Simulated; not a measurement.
# GeSiNF: results and run times by method

GeSiNF has 4 atoms, and is taken here as neutral and with spin multiplicity 3, which need not be its ground state. A run at the PBE0/def2-TZVPD level (174 basis functions) needed 11 s, on 1 thread of an Intel Xeon Platinum 8488C (Sapphire Rapids).

Neighbour distances: Ge–N 1.67 Å, Si–F 1.64 Å, Si–N 1.72 Å. Single point, run with an electronic-structure code. Settings: def2-TZVPD (174 functions); unrestricted. PBE0 took 11 s on 1 thread of an Intel Xeon Platinum 8488C (Sapphire Rapids). Result: energy −2520.59470 hartree.

Another geometry was used too. Neighbour distances: Ge–N 1.65 Å, Si–F 1.65 Å, Si–N 1.70 Å. Single point, computed with an electronic-structure code. Settings: def2-SVP (78 functions); unrestricted; no search from other starts. r²SCAN-D4 took 2.2 s on 1 thread of an Intel Xeon Platinum 8488C (Sapphire Rapids). Result: energy −2520.47604 hartree.

The PBE0/def2-TZVPD run was launched with `dft run input.yaml --threads 1 --pin off --max-ram 2610MiB --events-out events.jsonl --progress --plain --runs-dir runs`.

Each time is the wall time of a single run on a host shared with other jobs, which makes it rough. The program was a development build of December 2026, and later builds may differ in speed. Unless noted, its times include a search for a lower state from other starts. Results belong to these settings; their convergence is not shown here.
